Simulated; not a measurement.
# Timings for AlSi2H6Cl: LDA, CCSD(T) and more

AlSi2H6Cl has 10 atoms, and is taken here as neutral and with spin multiplicity 1. A run at the CCSD(T)/def2-TZVPP level (252 basis functions) finished in 6.7 min, on 2 threads of an Arm Neoverse V2.

Neighbour distances include: Si–Cl 2.16 Å, Al–Cl 2.53 Å, Si–Si 2.34 Å, Al–Si 2.48 Å. Single points, run with an electronic-structure code. Each run used 2 threads of an Arm Neoverse V2.

| Method | Basis | Energy (hartree) | Correlation energy (hartree) | HOMO–LUMO gap (eV) | Dipole (D) | Wall time | Notes |
| --- | --- | --- | --- | --- | --- | --- | --- |
| LDA | def2-TZVPP (252 functions) | −1280.38229 | – | 3.88 | – | 2.1 s |  |
| revPBE-D4 | def2-TZVPP (252 functions) | −1285.06064 | – | 4.08 | – | 3.2 s |  |
| B97M-V | def2-TZVPP (252 functions) | −1284.97730 | – | 4.45 | – | 15 s |  |
| r²SCAN-D4 | def2-TZVPP (252 functions) | −1285.18413 | – | 4.50 | 2.06 | 8.0 s | also forces |
| HSE06-D4 | def2-TZVPP (252 functions) | −1284.76221 | – | 5.06 | – | 6.0 s |  |
| PBE0-D4 | def2-TZVPP (252 functions) | −1284.79043 | – | 5.82 | – | 5.5 s |  |
| r²SCAN0-D4 | def2-TZVPP (252 functions) | −1285.17076 | – | 6.11 | – | 9.0 s |  |
| PBE-QIDH | def2-TZVPP (252 functions) | −1284.43800 | – | – | – | 8.5 s | 20 frozen orbitals |
| MP2 | def2-QZVPP (460 functions) | −1283.45767 | −0.56997 | – | – | 30 s | 20 frozen orbitals |
| RPA@PBE | def2-TZVPP (252 functions) | −1283.78341 | −0.99568 | – | – | 8.0 s | 20 frozen orbitals |
| CCSD(T) | def2-TZVPP (252 functions) | −1283.46895 | −0.61879 | – | – | 6.7 min | 20 frozen orbitals |

With matching settings and hardware, PBE-QIDH/def2-TZVPP took about 4.1 times as long as LDA/def2-TZVPP, RPA@PBE/def2-TZVPP about 3.9 times and CCSD(T)/def2-TZVPP about 190 times. No ratio to LDA/def2-TZVPP is drawn for r²SCAN-D4/def2-TZVPP or MP2/def2-QZVPP, since the runs differ in settings.

The CCSD(T)/def2-TZVPP run was launched with `dft run in.yaml --threads 2 --pin off --events-out ev --progress --plain --max-ram 4352MiB`.

Each time is the wall time of a single run on a shared host, where other jobs can slow it. The program was a development build of December 2026, and later builds may differ in speed. Unless noted, its times include a search for a lower state from other starts. The results hold for the settings shown, and need not be converged.
